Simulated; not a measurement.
# How long does CCSDT(Q) take for CAlN?

CAlN has 3 atoms, and is taken here as neutral and with spin multiplicity 1. A run at the CCSDT(Q)/cc-pVTZ level (94 basis functions) finished in 80 s, on one NVIDIA H100 GPU and 2 threads of an AMD EPYC 7R13 (Zen 3). Every run below took under five minutes.

Neighbour distances: Al–N 1.74 Å, Al–C 1.90 Å. Single points, computed with an electronic-structure code.

| Method | Basis | Energy (hartree) | Correlation energy (hartree) | Dipole (D) | Wall time | Hardware | Notes |
| --- | --- | --- | --- | --- | --- | --- | --- |
| PBE | cc-pVTZ (94 functions) | −334.76006 | – | – | 21 s | 1 thread, AMD EPYC 7R13 (Zen 3) | unrestricted |
| r²SCAN | cc-pVTZ (94 functions) | −334.92822 | – | 0.47 | 70 s | 1 thread, AMD EPYC 7R13 (Zen 3) | unrestricted; also forces |
| HF | cc-pVTZ (94 functions) | −334.02977 | – | – | 14 s | 1 thread, AMD EPYC 7R13 (Zen 3) | unrestricted |
| B3LYP | cc-pVTZ (94 functions) | −335.02584 | – | – | 21 s | 1 thread, AMD EPYC 7R13 (Zen 3) | unrestricted |
| PBE0 | cc-pVTZ (94 functions) | −334.77468 | – | 1.66 | 20 s | 1 thread, AMD EPYC 7R13 (Zen 3) | unrestricted; also forces |
| ωB97X-V | cc-pVTZ (94 functions) | −334.91355 | – | – | 36 s | 1 thread, AMD EPYC 7R13 (Zen 3) | unrestricted |
| B2PLYP | cc-pVTZ (94 functions) | −334.81033 | – | – | 19 s | 1 thread, AMD EPYC 7R13 (Zen 3) | 7 frozen orbitals; unrestricted |
| MP2 | 6-31G (31 functions) | −334.04287 | −0.12301 | – | 1.2 s | 1 thread, Arm Neoverse V1 | 7 frozen orbitals; unrestricted; no search from other starts; also forces |
| RPA@PBE | cc-pVTZ (94 functions) | −334.57015 | −0.62603 | – | 31 s | 1 thread, AMD EPYC 7R13 (Zen 3) | 7 frozen orbitals; unrestricted |
| MRCISD+Q(4,8) | 6-31G (31 functions) | −334.10847 | – | – | 14 s | 1 thread, Arm Neoverse V1 | frozen core |
| BCCD | cc-pVDZ (46 functions) | −334.26149 | −0.26902 | – | 6.5 s | 1 thread, Arm Neoverse V1 | 7 frozen orbitals; unrestricted; no search from other starts; also forces |

No ratio to PBE/cc-pVTZ is drawn for the higher levels, because of different hardware or settings or searches for a lower state. ⟨S²⟩ of the unrestricted determinant reaches 2.40, against 0.00 for a pure spin state. The T1 diagnostic reaches 0.095, so coupled cluster is less dependable here than usual.

Another geometry was used too. Neighbour distances: Al–N 1.74 Å, Al–C 1.79 Å. The geometry need not be a minimum. Single points, run with an electronic-structure code. Settings: cc-pVTZ (94 functions).

| Method | Energy (hartree) | Correlation energy (hartree) | Wall time | Hardware | Notes |
| --- | --- | --- | --- | --- | --- |
| PBE | −334.75088 | – | 28 s | 1 thread, AMD EPYC 7R13 (Zen 3) | unrestricted |
| SC-NEVPT2(2,2) | −334.28855 | – | 11 s | 1 × NVIDIA H100 + 2 threads, AMD EPYC 7R13 (Zen 3) | frozen core |
| CCSDT(Q) | −334.37704 | −0.35465 | 80 s | 1 × NVIDIA H100 + 2 threads, AMD EPYC 7R13 (Zen 3) | 7 frozen orbitals; unrestricted |

No ratio to PBE is drawn for SC-NEVPT2(2,2) or CCSDT(Q), since the runs differ in hardware or settings. ⟨S²⟩ of the unrestricted determinant reaches 1.99, against 0.00 for a pure spin state. The T1 diagnostic reaches 0.073, so coupled cluster is less dependable here than usual.

The CCSDT(Q)/cc-pVTZ run was launched with `dft run in.yaml --threads 2 --pin off --events-out ev --progress --plain --max-ram 16896MiB --backend cuda --devices 0, --max-vram 18GiB`.

Times are wall-clock times, each measured once on a host shared with other jobs, which makes it rough. Other jobs may have used the GPU too. The times of the program are those of a development build of December 2026. Unless noted, its times include a search for a lower state from other starts. The results hold for the settings shown, and need not be converged.
